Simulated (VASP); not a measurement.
# CoC23 at 2 levels of theory: results, times and hardware

The system is a supercell of composition CoC23. A run at the HSE06 level (24 atoms, 2×2×2 k mesh) finished in 5.8 min in VASP, with 4 MPI ranks on an Intel Xeon 6975P-C (Granite Rapids). Every run below took under ten minutes.

Cell: 24 atoms, edges of 7.566, 5.044 and 5.044 Å, angles of 60°, 5.67 Å³ per atom. Single points with forces, stress and populations, run with VASP 6.6.1. Settings: plane waves to 450 eV with PAW (C, Co); spin-polarised; symmetry off; total moment held. Each one ran with 4 MPI ranks on an Intel Xeon 6975P-C (Granite Rapids).

| Method | k mesh | Largest force (eV/Å) | Net moment (μB) | Wall time | Notes |
| --- | --- | --- | --- | --- | --- |
| PBEsol | 3×4×4 | 0.376 | 5.00 | 2.7 min |  |
| HSE06 | 2×2×2 | 0.416 | 5.00 | 5.8 min | PRECFOCK = Fast; NKRED = 2 |

No ratio is drawn from the two times, since the runs differ in settings. The time of HSE06 includes a first step with PBE, which took 48 s.

Each step of the HSE06 run was launched with `mpirun -np 4 vasp_std > vasp.out`.

Times are wall-clock times, each measured once on a host shared with other jobs, which makes it rough. The 2×2×2 mesh is coarse, and a denser one would cost more. The results hold for the settings shown, and need not be converged.
